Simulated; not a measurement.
# What PBE and PBE0 cost for Al4Sb5

Al4Sb5 has 9 atoms, and is taken here as neutral and with spin multiplicity 2. A run at the PBE0-D4/def2-SVP level (202 basis functions) finished in 43 s, on 4 threads of an Arm Neoverse V1. Every run below took under five minutes.

Neighbour distances: Sb–Sb 2.92 Å, Al–Sb 2.51 to 3.23 Å, Al–Al 2.77 to 2.88 Å. Single points, run with an electronic-structure code. Settings: def2-SVP (202 functions); unrestricted; no search from other starts; core potential. Hardware for each run: 4 threads of an Arm Neoverse V1.
- PBE-D4 (started from an earlier run): 14 s; energy −2170.42325 hartree
- PBE0-D4: 43 s; energy −2170.54806 hartree
- r²SCANh-D4 (started from an earlier run): 66 s; energy −2171.24142 hartree

No ratio to PBE-D4 is drawn for PBE0-D4 or r²SCANh-D4, because of different settings or a start from an earlier run.

The PBE0-D4 run was launched with `dft run in.yaml --threads 4 --pin off --events-out ev --progress --plain --max-ram 6963MiB`.

Times are wall-clock times, each measured once on a shared host, where other jobs can slow it. The program was a development build of December 2026, and later builds may differ in speed. Results belong to these settings; their convergence is not shown here.
